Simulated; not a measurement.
# The cost of calculations on C2H3Cl3SSi

C2H3Cl3SSi (SMILES C=CS[Si](Cl)(Cl)Cl) has 10 atoms, and is taken here as neutral and with spin multiplicity 1. A run at the CCSD(T)/def2-TZVPP level (314 basis functions) needed 15 s, on one NVIDIA H100 GPU and 2 threads of an AMD EPYC 7R13 (Zen 3). Every run below took under a minute.

Neighbour distances include: Si–Cl 2.03 Å, Si–S 2.11 Å, C–S 1.76 Å, C–C 1.32 Å. Single points, run with an electronic-structure code. Hardware for each run: one NVIDIA H100 GPU and 2 threads of an AMD EPYC 7R13 (Zen 3).

| Method | Basis | Energy (hartree) | Correlation energy (hartree) | HOMO–LUMO gap (eV) | Dipole (D) | Wall time | Notes |
| --- | --- | --- | --- | --- | --- | --- | --- |
| PBE-D4 | def2-TZVPP (314 functions) | −2145.59287 | – | 4.47 | 1.42 | 6.5 s | also forces |
| r²SCAN-D4 | def2-TZVPP (314 functions) | −2146.38070 | – | 4.89 | 1.51 | 5.5 s | also forces |
| B3LYP-D4 | def2-TZVPP (314 functions) | −2146.66294 | – | 6.08 | 1.50 | 6.0 s | also forces |
| PBE0-D4 | def2-TZVPP (314 functions) | −2145.76921 | – | 6.50 | – | 6.0 s |  |
| ωB97X-V | def2-TZVPP (314 functions) | −2146.22889 | – | 10.93 | – | 6.5 s |  |
| B2PLYP | def2-TZVPP (314 functions) | −2145.85555 | – | – | – | 6.5 s | 27 frozen orbitals |
| MP2 | def2-QZVPP (554 functions) | −2144.04177 | −1.28175 | – | – | 8.0 s | 27 frozen orbitals |
| CCSD(T) | def2-TZVPP (314 functions) | −2144.00595 | −1.30728 | – | – | 15 s | 27 frozen orbitals |

No ratio to PBE-D4/def2-TZVPP is drawn for the higher levels, because of different settings or a GPU on a shared host.

The CCSD(T)/def2-TZVPP run was launched with `dft run in.yaml --threads 2 --pin off --events-out ev --progress --plain --max-ram 32768MiB --backend cuda --devices 0, --max-vram 18GiB`.

Each time is the wall time of a single run on a shared host, where other jobs can slow it. Other jobs may have used the GPU too. The program was a development build of December 2026, and later builds may differ in speed. Unless noted, its times include a search for a lower state from other starts. Results belong to these settings; their convergence is not shown here.
